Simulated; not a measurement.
# CH3AlFGe at 4 levels of theory: results, times and hardware

CH3AlFGe (SMILES [CH3][Al]([F])[Ge]) has 7 atoms, and is taken here as neutral and with spin multiplicity 2. A run at the CCSD(T)/def2-SVP level (93 basis functions) took 37 s, on 2 threads of an Intel Xeon Platinum 8375C (Ice Lake). Every run below took under five minutes.

Neighbour distances: Al–Ge 2.57 Å, Al–F 1.70 Å, Al–C 1.97 Å, C–H 1.11 Å. Single points, run with an electronic-structure code. Settings: unrestricted. Each run used 2 threads of an Intel Xeon Platinum 8375C (Ice Lake).

| Method | Basis | Energy (hartree) | Correlation energy (hartree) | Dipole (D) | Wall time | Notes |
| --- | --- | --- | --- | --- | --- | --- |
| PBE0 | def2-TZVPD (201 functions) | −2458.76789 | – | 2.06 | 41 s | also forces |
| MP2 | def2-TZVPP (194 functions) | −2457.15606 | −0.69441 | – | 68 s | 16 frozen orbitals |
| CCSD(T) | def2-SVP (93 functions) | −2456.55496 | −0.61570 | – | 37 s | 16 frozen orbitals |

No ratio to PBE0/def2-TZVPD is drawn for MP2/def2-TZVPP or CCSD(T)/def2-SVP, since the runs differ in settings. ⟨S²⟩ of the unrestricted determinant reaches 1.15, against 0.75 for a pure spin state.

Another geometry was used too. Neighbour distances: Al–Ge 2.43 Å, Al–F 1.69 Å, Al–C 2.00 Å, C–H 1.09 to 1.10 Å. Single point, run with an electronic-structure code. Settings: def2-SVP (93 functions); unrestricted; no search from other starts. r²SCAN-D4 took 4.8 s on 2 threads of an Intel Xeon Platinum 8375C (Ice Lake). Result: energy −2458.66467 hartree.

The CCSD(T)/def2-SVP run was launched with `dft run input.yaml --threads 2 --pin off --max-ram 4350MiB --events-out events.jsonl --progress --plain --runs-dir runs`.

Times are wall-clock times, each measured once on a shared host, where other jobs can slow it. The times of the program are those of a development build of December 2026. Unless noted, its times include a search for a lower state from other starts. Results belong to these settings; their convergence is not shown here.
